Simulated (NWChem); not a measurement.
# C2H5BClF2N: results and run times by method

C2H5BClF2N has 12 atoms, and is taken here as neutral and with spin multiplicity 1. A run at the ωB97X-D3/def2-SVP level needed 69 s in NWChem, on 1 thread of an Intel Xeon 6975P-C (Granite Rapids).

Neighbour distances include: B–Cl 1.74 Å, B–F 1.31 Å, C–N 1.26 Å, C–C 1.49 Å. No bond of normal length joins C2H5N and BClF2, which come within 2.17 Å. Single point, computed with NWChem 7.3.0. Settings: def2-SVP. ωB97X-D3 took 69 s on 1 thread of an Intel Xeon 6975P-C (Granite Rapids). Result: energy −818.33485 hartree.

Another geometry was used too. Neighbour distances include: B–Cl 1.74 Å, B–F 1.31 Å, C–N 1.26 Å, C–C 1.49 Å. No bond of normal length joins C2H5N and BClF2, which come within 3.53 Å. Single point, run with NWChem 7.3.0. Settings: cc-pVDZ. B97-D took 37 s on 1 thread of an Intel Xeon 6975P-C (Granite Rapids). Result: energy −818.68292 hartree.

The ωB97X-D3/def2-SVP run was launched with `nwchem job.nw > job.out`.

Each time is the wall time of a single run on a shared host, where other jobs can slow it. Results belong to these settings; their convergence is not shown here.
